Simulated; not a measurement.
How long does r²SCAN take for Sr2HgPb?

The system is a crystal of composition Sr2HgPb. A run at the r²SCAN level (8 atoms, 6×6×6 k mesh) took 57 s, on 1 thread of an Intel Xeon 6975P-C (Granite Rapids), building on an earlier run.

Cell: 8 atoms, space group Fm-3m, edges of 5.773, 5.773 and 8.165 Å, angles of 90°, 34.01 Å³ per atom. Single points, run with an electronic-structure code. Settings: a 6×6×6 k mesh; no spin polarisation; started from an earlier run. Hardware for each run: 1 thread of an Intel Xeon 6975P-C (Granite Rapids).

Method  Basis        Gap (eV)  Wall time  Notes
PBE     PAW, 420 eV  0.14      3.0 min    also bands on a path
r²SCAN  PAW, 500 eV  0.39      57 s       also analysis of states

No cost ratio is given, since the runs differ in settings.

The r²SCAN run was launched with:
    dft run input.yaml --threads 1 --pin off --max-ram 2560MiB --backend cpu --events-out ev --progress --plain --runs-dir out

Each time is the wall time of a single run on a host shared with other jobs, which makes it rough. The program was a development build of December 2026, and later builds may differ in speed. Gaps are read on the k mesh, which can miss the band edges. The results hold for the settings shown, and need not be converged.
